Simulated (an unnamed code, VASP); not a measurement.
# BaSi2: results and run times by method

The system is a crystal of composition BaSi2. A run at the HSE06 level (6 atoms, 2×2×2 k mesh) needed 2.4 min in VASP, with 1 MPI rank on an AMD EPYC 7R13 (Zen 3).

Cell: 6 atoms, space group I4_1/amd, edges of 4.698, 4.698 and 8.000 Å, angles of 72.9°, 72.9° and 90°, 26.77 Å³ per atom. Single point with forces, stress and fields on a grid, computed with VASP 6.6.1. Settings: plane waves to 400 eV with PAW (Ba_sv, Si); a 2×2×2 k mesh; no spin polarisation. HSE06 took 2.4 min with 1 MPI rank on an AMD EPYC 7R13 (Zen 3). Result: gap 0.47 eV, pressure −1.1 GPa, largest force 0.140 eV/Å.

The time of HSE06 includes a first step with PBE, which took 10 s.

Starting cell: 6 atoms, space group I4_1/amd, edges of 7.812 Å, angles of 145.8°, 145.8° and 49.1°, 24.94 Å³ per atom. Relaxation of cell and atoms, run with the unnamed code. Settings: plane waves to 420 eV with PAW; a 12×12×12 k mesh; no spin polarisation; PBEsol. Result: relaxed volume 24.59 Å³/atom, no gap.

Each step of the HSE06 run was launched with `mpirun -np 1 vasp_std > vasp.out`.

Each time is the wall time of a single run on a shared host, where other jobs can slow it. The unnamed code was a development build of December 2026. Gaps are read on the k mesh, which can miss the band edges. The 2×2×2 mesh is coarse, and a denser one would cost more. Results belong to these settings; their convergence is not shown here.
